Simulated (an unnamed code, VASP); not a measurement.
# How long does HSE06 take for TaCuP2?

The system is a crystal of composition TaCuP2. A run at the HSE06 level (4 atoms, 4×4×4 k mesh) finished in 45 min in VASP, with 1 MPI rank on an Intel Xeon.

Starting cell: 4 atoms, space group R-3m, edges of 8.022 Å, angles of 22.6°, 16.67 Å³ per atom. Relaxation of cell and atoms, computed with the unnamed code. Settings: plane waves to 500 eV with PAW; an 8×8×8 k mesh; no spin polarisation; r²SCAN+rVV10. Result: relaxed volume 17.16 Å³/atom, no gap.

Another cell: 4 atoms, space group R-3m, edges of 3.600, 3.600 and 6.989 Å, angles of 104.9°, 90° and 120°, 18.72 Å³ per atom. Single point with forces, stress and fields on a grid, computed with VASP 6.6.1. Settings: plane waves to 520 eV with PAW (Cu, P, Ta_pv); a 4×4×4 k mesh; no spin polarisation. HSE06 took 45 min with 1 MPI rank on an Intel Xeon. Result: no gap, pressure 30.1 GPa, largest force 7.582 eV/Å.

The forces show that the atoms are well away from equilibrium. The time of HSE06 includes a first step with PBE, which took 35 s.

Each step of the HSE06 run was launched with `mpirun -np 1 vasp_std > vasp.out`.

Times are wall-clock times, each measured once on a shared host, where other jobs can slow it. The 4×4×4 mesh is coarse, and a denser one would cost more. The results hold for the settings shown, and need not be converged.
